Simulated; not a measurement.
Timings for CoAl2: PBE and r²SCAN

The system is a crystal of composition CoAl2. A run at the r²SCAN level (3 atoms, 22×22×22 k mesh) needed 3.6 min, on 1 thread of an Arm Neoverse V2. Every run below took under five minutes.

Cell: 3 atoms, space group I4/mmm, edges of 4.690 Å, angles of 142.1°, 142.1° and 54.7°, 12.90 Å³ per atom. Single points with forces, stress, bands on a path, DOS, Bader charges, populations and fields on a grid, run with an electronic-structure code. Settings: a 22×22×22 k mesh; no spin polarisation. Hardware for each run: 1 thread of an Arm Neoverse V2.

Method  Basis        Gap (eV)  Pressure (GPa)  Largest force (eV/Å)  Wall time
PBE     PAW, 420 eV  none      0.0             0.001                 1.7 min
r²SCAN  PAW, 500 eV  none      −4.4            0.059                 3.6 min

No ratio is drawn from the two times, since the runs differ in settings.

The r²SCAN run was launched with:
    dft run input.yaml --threads 1 --pin off --max-ram 2560MiB --backend cpu --events-out ev --progress --plain --runs-dir out

Each time is the wall time of a single run on a host shared with other jobs, which makes it rough. The program was a development build of December 2026, and later builds may differ in speed. Results belong to these settings; their convergence is not shown here.
